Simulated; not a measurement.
# Timings for CH3BClN: PBEsol and CAM-B3LYP

CH3BClN has 7 atoms, and is taken here with a charge of −1 and with spin multiplicity 2. A run at the CAM-B3LYP-D4/cc-pVTZ level (166 basis functions) finished in 16 s, on 2 threads of an Intel Xeon Platinum 8559C (Emerald Rapids). Every run below took under a minute.

Neighbour distances include: C–Cl 1.75 Å, C–N 1.23 Å, B–N 1.36 Å, C–H 1.09 Å. Single points with forces, computed with an electronic-structure code. Settings: restricted open-shell. Each run used 2 threads of an Intel Xeon Platinum 8559C (Emerald Rapids).
- PBEsol (aug-cc-pVDZ, 123 functions): 18 s; energy −578.17891 hartree
- CAM-B3LYP-D4 (cc-pVTZ, 166 functions): 16 s; energy −579.69156 hartree

No cost ratio is given, since the runs differ in settings.

The CAM-B3LYP-D4/cc-pVTZ run was launched with `dft run in.yaml --threads 2 --pin off --events-out ev --progress --plain --max-ram 4352MiB`.

Times are wall-clock times, each measured once on a shared host, where other jobs can slow it. The program was a development build of December 2026, and later builds may differ in speed. Unless noted, its times include a search for a lower state from other starts. The results hold for the settings shown, and need not be converged.
